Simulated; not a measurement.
What PBE and RPA@PBE cost for Sb3Se3

Sb3Se3 has 6 atoms, and is taken here with a charge of +1 and with spin multiplicity 1. A run at the RPA@PBE/def2-TZVP level (294 basis functions) needed 16 s, on 4 threads of an AMD EPYC 7B13 (Zen 3), building on an earlier run. Every run below took under a minute.

Neighbour distances: Sb–Sb 2.82 Å, Sb–Se 2.35 to 2.99 Å. Single points, run with an electronic-structure code. Settings: def2-TZVP (294 functions); no search from other starts; core potential; started from an earlier run. Each one ran with 4 threads of an AMD EPYC 7B13 (Zen 3).

Method     Energy (hartree)  Correlation energy (hartree)  HOMO–LUMO gap (eV)  Wall time  Notes
PBE-D4     −7924.33127       –                             1.91                6.0 s      also forces
r²SCAN-D4  −7925.63200       –                             2.13                11 s
HF         −7917.22991       –                             8.09                18 s
HSE06-D4   −7924.56854       –                             2.68                14 s
PBE0-D4    −7924.56196       –                             3.40                17 s
B2PLYP     −7923.61809       –                             –                   21 s       39 frozen orbitals
MP2        −7919.06640       −1.83643                      –                   17 s       39 frozen orbitals
RPA@PBE    −7919.63824       −2.52005                      –                   16 s       39 frozen orbitals

No ratio to PBE-D4 is drawn for the higher levels, since the runs differ in settings.

The RPA@PBE run was launched with:
    dft run in.yaml --threads 4 --pin off --events-out ev --progress --plain --max-ram 4787MiB

Each time is the wall time of a single run on a shared host, where other jobs can slow it. The times of the program are those of a development build of December 2026. The results hold for the settings shown, and need not be converged.
